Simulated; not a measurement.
# Timings for V2O6: PBE, CCSD(T) and more

V2O6 has 8 atoms, and is taken here as neutral and with spin multiplicity 1. A run at the CCSD(T)/def2-SVP level (146 basis functions) took 96 s, on 4 threads of an Intel Xeon Platinum 8488C (Sapphire Rapids), building on an earlier run. Every run below took under five minutes.

Neighbour distances: V–V 2.29 Å, V–O 1.55 to 1.99 Å, O–O 1.43 to 1.45 Å. Single points, computed with an electronic-structure code. Settings: no search from other starts; started from an earlier run. Each run used 4 threads of an Intel Xeon Platinum 8488C (Sapphire Rapids).

| Method | Basis | Energy (hartree) | Correlation energy (hartree) | HOMO–LUMO gap (eV) | Dipole (D) | Wall time | Notes |
| --- | --- | --- | --- | --- | --- | --- | --- |
| BLYP-D4 | def2-TZVP (276 functions) | −2339.71860 | – | 0.88 | – | 3.4 s |  |
| PBE-D4 | def2-TZVP (276 functions) | −2338.78365 | – | 0.86 | 3.42 | 4.3 s | also forces |
| r²SCAN-D4 | def2-TZVP (276 functions) | −2339.36919 | – | 1.18 | – | 6.5 s |  |
| HF | def2-TZVP (276 functions) | −2334.83294 | – | 10.62 | – | 17 s |  |
| HSE06-D4 | def2-TZVP (276 functions) | −2338.63066 | – | 2.54 | – | 6.5 s |  |
| PBE0-D4 | def2-TZVP (276 functions) | −2338.66393 | – | 3.32 | – | 11 s |  |
| MP2 | def2-TZVP (276 functions) | −2337.39274 | −2.55977 | – | – | 45 s | 16 frozen orbitals |
| CCSD(T) | def2-SVP (146 functions) | −2336.05325 | −2.07827 | – | – | 96 s | 16 frozen orbitals |

No ratio to PBE-D4/def2-TZVP is drawn for the higher levels, since the runs differ in settings. The T1 diagnostic reaches 0.051, so coupled cluster is less dependable here than usual.

The CCSD(T)/def2-SVP run was launched with `dft run in.yaml --threads 4 --pin off --events-out ev --progress --plain --max-ram 4787MiB`.

Times are wall-clock times, each measured once on a host shared with other jobs, which makes it rough. The times of the program are those of a development build of December 2026. Results belong to these settings; their convergence is not shown here.
